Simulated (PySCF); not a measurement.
# C3EuN3: results and run times by method

C3EuN3 has 7 atoms, and is taken here as neutral and with spin multiplicity 1. A run at the PBE0 level (117 basis functions) took 6.2 s in PySCF, on 2 threads of an Arm Neoverse V2, building on an earlier run. Every run below took under ten seconds.

Neighbour distances: Eu–N 2.24 Å, C–N 1.19 Å. Single points with forces, computed with PySCF 2.14.0. Settings: Eu lcecp-1-SVP with ECP52, N def2-SVP, C def2-SVP (117 functions); density fitting; 6 f electrons in the core, outside the multiplicity; started from an earlier run. Each one ran with 2 threads of an Arm Neoverse V2.

| Method | Energy (hartree) | HOMO–LUMO gap (eV) | Wall time |
| --- | --- | --- | --- |
| BLYP | −313.60260 | 2.68 | 6.4 s |
| revPBE | −313.65161 | 2.85 | 6.5 s |
| M06-L | −313.65410 | 3.90 | 9.6 s |
| PBE0 | −313.34156 | 5.21 | 6.2 s |

No ratio to BLYP is drawn for M06-L or PBE0, because of a start from an earlier run.

The PBE0 run was launched with `OMP_NUM_THREADS=2 python run.py`.

Each time is the wall time of a single run on a host shared with other jobs, which makes it rough. Results belong to these settings; their convergence is not shown here.
